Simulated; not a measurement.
Timings for C3HF2: r²SCAN, MP2 and more

C3HF2 (SMILES [CH]=C=C(F)F) has 6 atoms, and is taken here as neutral and with spin multiplicity 2. A run at the MP2/def2-TZVPP level (169 basis functions) finished in 3.9 s, on 1 thread of an Intel Xeon 6975P-C (Granite Rapids). Every run below took under a minute.

Neighbour distances: C–F 1.33 Å, C–C 1.23 to 1.36 Å, C–H 1.07 Å. Single points, computed with an electronic-structure code. Settings: unrestricted. Each one ran with 1 thread of an Intel Xeon 6975P-C (Granite Rapids).

Method   Basis                       Energy (hartree)  Correlation energy (hartree)  Dipole (D)  Wall time  Notes
PBE0     def2-TZVPD (200 functions)  −314.27403        –                             1.60        7.5 s      also forces
MP2      def2-TZVPP (169 functions)  −313.97422        −0.90029                      –           3.9 s      5 frozen orbitals
CCSD(T)  def2-SVP (75 functions)     −313.45189        −0.75915                      –           9.9 s      5 frozen orbitals

No ratio to PBE0/def2-TZVPD is drawn for MP2/def2-TZVPP or CCSD(T)/def2-SVP, since the runs differ in settings. ⟨S²⟩ of the unrestricted determinant reaches 1.02, against 0.75 for a pure spin state.

Another geometry was used too. Neighbour distances: C–F 1.33 Å, C–C 1.22 to 1.35 Å, C–H 1.05 Å. Single point, computed with an electronic-structure code. Settings: def2-SVP (75 functions); unrestricted; no search from other starts. r²SCAN-D4 took 1.5 s on 1 thread of an Intel Xeon 6975P-C (Granite Rapids). Result: energy −314.07762 hartree.

The MP2/def2-TZVPP run was launched with:
    dft run input.yaml --threads 1 --pin off --max-ram 2610MiB --events-out events.jsonl --progress --plain --runs-dir runs

Times are wall-clock times, each measured once on a shared host, where other jobs can slow it. The program was a development build of December 2026, and later builds may differ in speed. Unless noted, its times include a search for a lower state from other starts. Results belong to these settings; their convergence is not shown here.
